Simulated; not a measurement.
# Timings for BeSi72N96: PBE, HSE06 and more

The system is a supercell of composition BeSi72N96 with a charge of +2 per cell. A run at the HSE06 level (169 atoms, 1×1×1 k mesh) needed 1.9 min, on one NVIDIA H100 GPU and 4 threads of an AMD EPYC 7R13 (Zen 3). Every run below took under five minutes.

Cell: 169 atoms, edges of 15.249, 15.249 and 8.731 Å, angles of 90°, 90° and 120°, 10.40 Å³ per atom. Single points with forces, populations and analysis of states, run with an electronic-structure code. Settings: no spin polarisation. Each one ran with one NVIDIA H100 GPU and 4 threads of an AMD EPYC 7R13 (Zen 3).
- PBE (plane waves to 420 eV with PAW; 1×1×1 shifted mesh; symmetry off): 7.9 s; gap 2.96 eV, largest force 0.065 eV/Å
- PBEsol (plane waves to 420 eV with PAW; 1×1×1 mesh): 5.5 s; gap 2.79 eV, largest force 0.108 eV/Å
- r²SCAN (plane waves to 500 eV with PAW; 1×1×1 shifted mesh; symmetry off): 13 s; gap 3.50 eV, largest force 0.186 eV/Å
- HSE06 (plane waves to 420 eV with PAW; 1×1×1 mesh): 1.9 min; gap 4.20 eV, largest force 0.250 eV/Å

No ratio to PBE is drawn for r²SCAN or HSE06, since the runs differ in settings. From PBEsol to HSE06 the gap goes from 2.79 to 4.20 eV.

The HSE06 run was launched with `dft run in.yaml --threads 4 --pin off --max-ram 42750MiB --runs-dir r --events-out ev --progress --plain --backend cuda --devices 0, --max-vram 37GiB`.

Times are wall-clock times, each measured once on a shared host, where other jobs can slow it. Other jobs may have used the GPU too. The times of the program are those of a development build of December 2026. Gaps lie between the cell's highest filled and lowest empty level on the k mesh. The 1×1×1 mesh is coarse, and a denser one would cost more. The results hold for the settings shown, and need not be converged.
